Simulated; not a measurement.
# C3H6N: results and run times by method

C3H6N has 10 atoms, and is taken here with a charge of +1 and with spin multiplicity 1. A run at the CCSD(T)/def2-TZVPP level (208 basis functions) needed 75 s, on 2 threads of an Arm Neoverse V2. Every run below took under five minutes.

Neighbour distances: C–N 1.40 Å, C–C 1.20 to 1.44 Å, N–H 1.03 Å, C–H 1.09 Å. Single points, computed with an electronic-structure code. Settings: def2-TZVPP (208 functions). Hardware for each run: 2 threads of an Arm Neoverse V2.

| Method | Energy (hartree) | Correlation energy (hartree) | HOMO–LUMO gap (eV) | Wall time | Notes |
| --- | --- | --- | --- | --- | --- |
| PBE-D4 | −172.18357 | – | – | 2.1 s |  |
| r²SCAN-D4 | −172.29827 | – | – | 4.1 s |  |
| B3LYP-D4 | −172.41843 | – | – | 2.7 s |  |
| PBE0-D4 | −172.19875 | – | 7.82 | 2.5 s |  |
| ωB97M-V | −172.32289 | – | – | 8.0 s |  |
| CCSD(T) | −172.03689 | −0.74109 | – | 75 s | 4 frozen orbitals |

At the same numerical settings on the same kind of machine, r²SCAN-D4 took about 1.9 times as long as PBE-D4, ωB97M-V about 3.7 times and CCSD(T) about 35 times.

The CCSD(T) run was launched with `dft run in.yaml --threads 2 --pin off --events-out ev --progress --plain --max-ram 4352MiB`.

Each time is the wall time of a single run on a host shared with other jobs, which makes it rough. The times of the program are those of a development build of December 2026. Unless noted, its times include a search for a lower state from other starts. The results hold for the settings shown, and need not be converged.
